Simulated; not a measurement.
# W16NSe32O2: results and run times by method

The system is a slab of composition W16NSe32O2. A run at the HSE06-D3(BJ) level (51 atoms, 1×1×1 k mesh) needed 5.1 min, on 8 threads of an AMD EPYC 9R45 (Zen 5). Every run below took under ten minutes.

Cell: 51 atoms, edges of 13.128, 13.128 and 18.840 Å, angles of 90°, 90° and 120°. Single points, run with an electronic-structure code. Settings: a 1×1×1 k mesh; spin-polarised. Each one ran with 8 threads of an AMD EPYC 9R45 (Zen 5).

| Method | Basis | Gap (eV) | Largest force (eV/Å) | Net moment (μB) | Wall time | Notes |
| --- | --- | --- | --- | --- | --- | --- |
| PBE | PAW, 420 eV | 0.52 | 0.115 | 1.00 | 18 s | also forces |
| r²SCAN | PAW, 500 eV | 0.74 | 0.935 | 1.00 | 75 s | also forces |
| HSE06-D3(BJ) | PAW, 420 eV | – | – | 1.00 | 5.1 min |  |

No ratio to PBE is drawn for r²SCAN or HSE06-D3(BJ), since the runs differ in settings.

The HSE06-D3(BJ) run was launched with `dft run input.yaml --threads 8 --pin off --max-ram 15360MiB --backend cpu --events-out ev --progress --plain --runs-dir out`.

Times are wall-clock times, each measured once on a shared host, where other jobs can slow it. The times of the program are those of a development build of December 2026. Gaps lie between the cell's highest filled and lowest empty level on the k mesh. Results belong to these settings; their convergence is not shown here.
